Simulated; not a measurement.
# What HF and r²SCAN cost for CHBNSe

CHBNSe (SMILES C#N.[B-][Se+2]) has 5 atoms, and is taken here with a charge of +1 and with spin multiplicity 1. A run at the r²SCAN-D4/def2-SVP level (79 basis functions) needed 3.6 s, on 1 thread of an AMD EPYC (Zen 3). Every run below took under ten seconds.

Neighbour distances: B–Se 1.67 Å, C–N 1.14 Å, C–H 1.06 Å. No bond of normal length joins CHN and BSe, which come within 2.58 Å. Single points, run with an electronic-structure code. Hardware for each run: 1 thread of an AMD EPYC (Zen 3).

| Method | Basis | Energy (hartree) | HOMO–LUMO gap (eV) | Wall time | Notes |
| --- | --- | --- | --- | --- | --- |
| r²SCAN-D4 | def2-SVP (79 functions) | −2518.91493 | 1.38 | 3.6 s | no search from other starts |
| HF | STO-3G (34 functions) | −2489.20013 | – | 0.71 s |  |

No ratio is drawn from the two times, since the runs differ in settings.

The r²SCAN-D4/def2-SVP run was launched with `dft run input.yaml --threads 1 --pin off --max-ram 2610MiB --events-out events.jsonl --progress --plain --runs-dir runs`.

Times are wall-clock times, each measured once on a host shared with other jobs, which makes it rough. The program was a development build of December 2026, and later builds may differ in speed. Unless noted, its times include a search for a lower state from other starts. Results belong to these settings; their convergence is not shown here.
